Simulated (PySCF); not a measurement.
GaH2F2: results and run times by method

GaH2F2 (SMILES F.F.[Ga+]) has 5 atoms, and is taken here with a charge of +1 and with spin multiplicity 1. An NMR calculation at the PBE0/pcSseg-2 level (163 basis functions) finished in 11 s in PySCF, on 1 thread of an Arm Neoverse V1.

Neighbour distances: F–H 0.93 Å. No bond of normal length joins Ga, HF and HF, which come within 2.43 Å. TDDFT calculation with polarisability, run with PySCF 2.14.0 (with in-house routines). Settings: def2-SVPD (100 functions); density fitting. CAM-B3LYP (6 singlets and 2 triplets) took 5.1 s on 1 thread of an Arm Neoverse V1. Result: lowest singlet excitation 7.84 eV, HOMO–LUMO gap 10.34 eV.

The geometry is the same as above. NMR calculation with field gradients, computed with PySCF 2.14.0 (with in-house routines). Settings: pcSseg-2 (163 functions); density fitting. PBE0 took 11 s on 1 thread of an Arm Neoverse V1. Result: mean H shielding 26.02 ppm, HOMO–LUMO gap 7.99 eV.

Each time is the wall time of a single run on a host shared with other jobs, which makes it rough. Results belong to these settings; their convergence is not shown here.
